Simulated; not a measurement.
# How long does r²SCAN take for BH2SeSF?

BH2SeSF (SMILES F[Se]BS) has 6 atoms, and is taken here as neutral and with spin multiplicity 1. A run at the r²SCAN-D4/def2-SVP level (88 basis functions) took 4.2 s, on 2 threads of an Intel Xeon at 2.5 GHz (Skylake/Cascade Lake).

Neighbour distances include: Se–F 1.85 Å, B–Se 1.90 Å, B–S 1.76 Å, S–H 1.33 Å. Single points, computed with an electronic-structure code. Each run used 2 threads of an Intel Xeon at 2.5 GHz (Skylake/Cascade Lake).
- r²SCAN-D4 (def2-SVP, 88 functions; no search from other starts): 4.2 s; energy −2925.05942 hartree
- HF (STO-3G, 39 functions): 0.97 s; energy −2890.32132 hartree

No cost ratio is given, since the runs differ in settings.

The r²SCAN-D4/def2-SVP run was launched with `dft run input.yaml --threads 2 --pin off --max-ram 4350MiB --events-out events.jsonl --progress --plain --runs-dir runs`.

Each time is the wall time of a single run on a shared host, where other jobs can slow it. The program was a development build of December 2026, and later builds may differ in speed. Unless noted, its times include a search for a lower state from other starts. Results belong to these settings; their convergence is not shown here.
